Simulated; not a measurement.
# AlBiN2: results and run times by method

The system is a crystal of composition AlBiN2. A relaxation of cell and atoms at the r²SCAN level (4 atoms, 6×6×4 k mesh) finished in 38 s, on 1 thread of an Arm Neoverse V2.

Starting cell: 4 atoms, space group P-4m2, edges of 3.272, 3.272 and 4.611 Å, angles of 90°, 12.34 Å³ per atom. Relaxation of cell and atoms, computed with an electronic-structure code. Settings: plane waves to 500 eV with PAW; a 6×6×4 k mesh; no spin polarisation. r²SCAN took 38 s on 1 thread of an Arm Neoverse V2. Result: relaxed volume 14.90 Å³/atom, no gap.

Starting cell: 4 atoms, space group P-4m2, edges of 3.303, 3.303 and 4.654 Å, angles of 90°, 12.70 Å³ per atom. Relaxation of cell and atoms, run with an electronic-structure code. Settings: plane waves to 420 eV with PAW; a 6×6×4 k mesh; no spin polarisation. PBE took 30 s on 1 thread of an Intel Xeon Platinum 8488C (Sapphire Rapids). Result: relaxed volume 15.25 Å³/atom, no gap.

The r²SCAN run was launched with `dft run input.yaml --threads 1 --pin off --max-ram 2560MiB --backend cpu --events-out ev --progress --plain --runs-dir out`.

Each time is the wall time of a single run on a shared host, where other jobs can slow it. The program was a development build of December 2026, and later builds may differ in speed. The results hold for the settings shown, and need not be converged.
